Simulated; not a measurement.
# The cost of calculations on GeH2Br

GeH2Br has 4 atoms, and is taken here with a charge of +1 and with spin multiplicity 3, which need not be its ground state. A run at the CCSDT(Q)/cc-pVTZ level (114 basis functions) took 60 s, on one NVIDIA H100 GPU and 2 threads of an AMD EPYC 7R13 (Zen 3). Every run below took under five minutes.

Neighbour distances: Ge–Br 2.79 Å, Ge–H 1.57 to 1.65 Å. Single points, computed with an electronic-structure code. Settings: cc-pVTZ (114 functions); unrestricted.

| Method | Energy (hartree) | Correlation energy (hartree) | Wall time | Hardware | Notes |
| --- | --- | --- | --- | --- | --- |
| PBE | −4651.32386 | – | 16 s | 1 × NVIDIA H100 + 2 threads, AMD EPYC 7R13 (Zen 3) |  |
| r²SCAN | −4651.99452 | – | 12 s | 1 × NVIDIA H100 + 2 threads, AMD EPYC 7R13 (Zen 3) |  |
| HF | −4648.64399 | – | 15 s | 1 thread, AMD EPYC 7R13 (Zen 3) |  |
| B3LYP | −4652.10139 | – | 16 s | 1 × NVIDIA H100 + 2 threads, AMD EPYC 7R13 (Zen 3) |  |
| PBE0 | −4651.45879 | – | 16 s | 1 × NVIDIA H100 + 2 threads, AMD EPYC 7R13 (Zen 3) |  |
| ωB97M-V | −4651.74875 | – | 18 s | 1 × NVIDIA H100 + 2 threads, AMD EPYC 7R13 (Zen 3) |  |
| B2PLYP | −4651.18643 | – | 21 s | 1 × NVIDIA H100 + 2 threads, AMD EPYC 7R13 (Zen 3) | 28 frozen orbitals |
| RPA@PBE | −4649.06200 | −0.47606 | 15 s | 1 × NVIDIA H100 + 2 threads, AMD EPYC 7R13 (Zen 3) | 28 frozen orbitals |
| CCSD(T) | −4648.92397 | −0.27997 | 20 s | 1 × NVIDIA H100 + 2 threads, AMD EPYC 7R13 (Zen 3) | 28 frozen orbitals |
| CCSDT(Q) | −4648.92672 | −0.28273 | 60 s | 1 × NVIDIA H100 + 2 threads, AMD EPYC 7R13 (Zen 3) | 28 frozen orbitals |

No ratio to PBE is drawn for the higher levels, because of searches for a lower state. CCSDT(Q) lies 2.75 millihartree below CCSD(T).

The CCSDT(Q) run was launched with `dft run in.yaml --threads 2 --pin off --events-out ev --progress --plain --max-ram 24576MiB --backend cuda --devices 0, --max-vram 18GiB`.

Each time is the wall time of a single run on a shared host, where other jobs can slow it. Other jobs may have used the GPU too. The program was a development build of December 2026, and later builds may differ in speed. Unless noted, its times include a search for a lower state from other starts. Results belong to these settings; their convergence is not shown here.
